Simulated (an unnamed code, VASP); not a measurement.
# K3YSb2: results and run times by method

The system is a crystal of composition K3YSb2. A relaxation of cell and atoms at the r²SCAN+rVV10 level (6 atoms, 6×6×2 k mesh) needed 78 s in the unnamed code, on 2 threads of an AMD EPYC 7R13 (Zen 3).

Starting cell: 6 atoms, space group P4/mmm, edges of 4.735, 4.735 and 11.362 Å, angles of 90°, 42.45 Å³ per atom. Relaxation of cell and atoms, computed with the unnamed code. Settings: plane waves to 500 eV with PAW; a 6×6×2 k mesh; no spin polarisation. r²SCAN+rVV10 took 78 s on 2 threads of an AMD EPYC 7R13 (Zen 3). Result: relaxed volume 43.40 Å³/atom, no gap.

The cell is the same as at the start above. Single point with forces, stress and fields on a grid, run with VASP 6.6.1. Settings: plane waves to 500 eV with PAW (K_sv, Sb, Y_sv); a 6×6×2 k mesh; no spin polarisation; PBEsol. Result: no gap, pressure 0.0 GPa, largest force 0.007 eV/Å.

The r²SCAN+rVV10 run was launched with `dft run input.yaml --threads 2 --pin off --max-ram 20275MiB --backend cpu --events-out ev --progress --plain --runs-dir out`.

Each time is the wall time of a single run on a host shared with other jobs, which makes it rough. The unnamed code was a development build of December 2026, and later builds may differ in speed. The results hold for the settings shown, and need not be converged.
